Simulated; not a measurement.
# C6H15BrGe: results and run times by method

C6H15BrGe has 23 atoms, and is taken here with a charge of +1 and with spin multiplicity 2. A run at the PBE0-D4/def2-TZVP level (372 basis functions) needed 3.0 min, on 4 threads of an Arm Neoverse V2.

Neighbour distances: Ge–Br 2.37 Å, Ge–C 1.97 Å, C–C 1.53 Å, C–H 1.11 Å. Single points, computed with an electronic-structure code. Settings: def2-TZVP (372 functions); unrestricted; no search from other starts. Each run used 4 threads of an Arm Neoverse V2.

| Method | Energy (hartree) | Wall time | Notes |
| --- | --- | --- | --- |
| PBE-D4 | −4887.63229 | 29 s | started from an earlier run |
| PBE0-D4 | −4887.80757 | 3.0 min |  |
| r²SCANh-D4 | −4888.46438 | 88 s | started from an earlier run |

No ratio to PBE-D4 is drawn for PBE0-D4 or r²SCANh-D4, because of different settings or a start from an earlier run.

The PBE0-D4 run was launched with `dft run in.yaml --threads 4 --pin off --events-out ev --progress --plain --max-ram 6963MiB`.

Times are wall-clock times, each measured once on a host shared with other jobs, which makes it rough. The program was a development build of December 2026, and later builds may differ in speed. The results hold for the settings shown, and need not be converged.
